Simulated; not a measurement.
# The cost of calculations on C4H10Al

C4H10Al (SMILES [CH3][Al+][CH](C)C) has 15 atoms, and is taken here with a charge of +1 and with spin multiplicity 1. A run at the CCSD(T)/def2-SVP level (124 basis functions) took 12 s, on 2 threads of an Arm Neoverse V2.

Neighbour distances: Al–C 1.92 to 1.96 Å, C–C 1.54 Å, C–H 1.10 to 1.11 Å. Single points, run with an electronic-structure code. Hardware for each run: 2 threads of an Arm Neoverse V2.
- MP2 (def2-TZVPP, 306 functions; 9 frozen orbitals): 6.6 s; energy −399.79595 hartree, correlation energy −0.76275 hartree
- CCSD(T) (def2-SVP, 124 functions; 9 frozen orbitals): 12 s; energy −399.49071 hartree, correlation energy −0.71220 hartree

No cost ratio is given, since the runs differ in settings.

Another geometry was used too. Neighbour distances: Al–C 1.96 to 2.01 Å, C–C 1.55 Å, C–H 1.09 to 1.11 Å. Single point, run with an electronic-structure code. Settings: def2-SVP (124 functions); no search from other starts. r²SCAN-D4 took 2.0 s on 2 threads of an Arm Neoverse V2. Result: energy −400.28370 hartree.

The CCSD(T)/def2-SVP run was launched with `dft run input.yaml --threads 2 --pin off --max-ram 4350MiB --events-out events.jsonl --progress --plain --runs-dir runs`.

Times are wall-clock times, each measured once on a host shared with other jobs, which makes it rough. The program was a development build of December 2026, and later builds may differ in speed. Unless noted, its times include a search for a lower state from other starts. The results hold for the settings shown, and need not be converged.
